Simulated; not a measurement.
What PBE and CCSDT(Q) cost for CGeN

CGeN has 3 atoms, and is taken here as neutral and with spin multiplicity 4, which need not be its ground state. A run at the CCSDT(Q)/cc-pVTZ level (103 basis functions) took 37 s, on one NVIDIA H100 GPU and 2 threads of an AMD EPYC 7R13 (Zen 3). Every run below took under a minute.

Neighbour distances: Ge–C 1.95 Å, C–N 1.16 Å. Single points, run with an electronic-structure code.

Method         Basis                    Energy (hartree)  Correlation energy (hartree)  Wall time  Hardware                                            Notes
PBE            cc-pVTZ (103 functions)  −2169.34285       –                             5.0 s      1 × NVIDIA H100 + 2 threads, AMD EPYC 7R13 (Zen 3)  unrestricted
r²SCAN         cc-pVTZ (103 functions)  −2169.70484       –                             5.5 s      1 × NVIDIA H100 + 2 threads, AMD EPYC 7R13 (Zen 3)  unrestricted
HF             cc-pVTZ (103 functions)  −2167.64445       –                             6.5 s      1 thread, AMD EPYC 7R13 (Zen 3)                     unrestricted
B3LYP          cc-pVTZ (103 functions)  −2169.80198       –                             4.8 s      1 × NVIDIA H100 + 2 threads, AMD EPYC 7R13 (Zen 3)  unrestricted
PBE0           cc-pVTZ (103 functions)  −2169.38807       –                             4.4 s      1 × NVIDIA H100 + 2 threads, AMD EPYC 7R13 (Zen 3)  unrestricted
ωB97M-V        cc-pVTZ (103 functions)  −2169.61945       –                             6.5 s      1 × NVIDIA H100 + 2 threads, AMD EPYC 7R13 (Zen 3)  unrestricted
B2PLYP         cc-pVTZ (103 functions)  −2169.28133       –                             6.5 s      1 × NVIDIA H100 + 2 threads, AMD EPYC 7R13 (Zen 3)  16 frozen orbitals; unrestricted
MP2            cc-pVDZ (55 functions)   −2167.87630       −0.33100                      3.9 s      1 thread, Arm Neoverse V2                           11 frozen orbitals; restricted open-shell; also forces
RPA@PBE        cc-pVTZ (103 functions)  −2168.22195       −0.65304                      8.5 s      1 × NVIDIA H100 + 2 threads, AMD EPYC 7R13 (Zen 3)  16 frozen orbitals; unrestricted
MRCISD+Q(5,5)  STO-3G (28 functions)    −2142.92895       –                             1.6 s      1 thread, Arm Neoverse V2                           restricted open-shell
CCSD(T)        cc-pVTZ (103 functions)  −2168.05349       −0.40902                      24 s       1 × NVIDIA H100 + 2 threads, AMD EPYC 7R13 (Zen 3)  16 frozen orbitals; unrestricted
CCSDT(Q)       cc-pVTZ (103 functions)  −2168.05672       −0.41224                      37 s       1 × NVIDIA H100 + 2 threads, AMD EPYC 7R13 (Zen 3)  16 frozen orbitals; unrestricted

No ratio to PBE/cc-pVTZ is drawn for the higher levels, because of different hardware or settings or searches for a lower state. CCSDT(Q)/cc-pVTZ lies 3.23 millihartree below CCSD(T)/cc-pVTZ. The T1 diagnostic reaches 0.047, so coupled cluster is less dependable here than usual.

The CCSDT(Q)/cc-pVTZ run was launched with:
    dft run in.yaml --threads 2 --pin off --events-out ev --progress --plain --max-ram 24576MiB --backend cuda --devices 0, --max-vram 18GiB

Times are wall-clock times, each measured once on a host shared with other jobs, which makes it rough. Other jobs may have used the GPU too. The program was a development build of December 2026, and later builds may differ in speed. Unless noted, its times include a search for a lower state from other starts. Results belong to these settings; their convergence is not shown here.
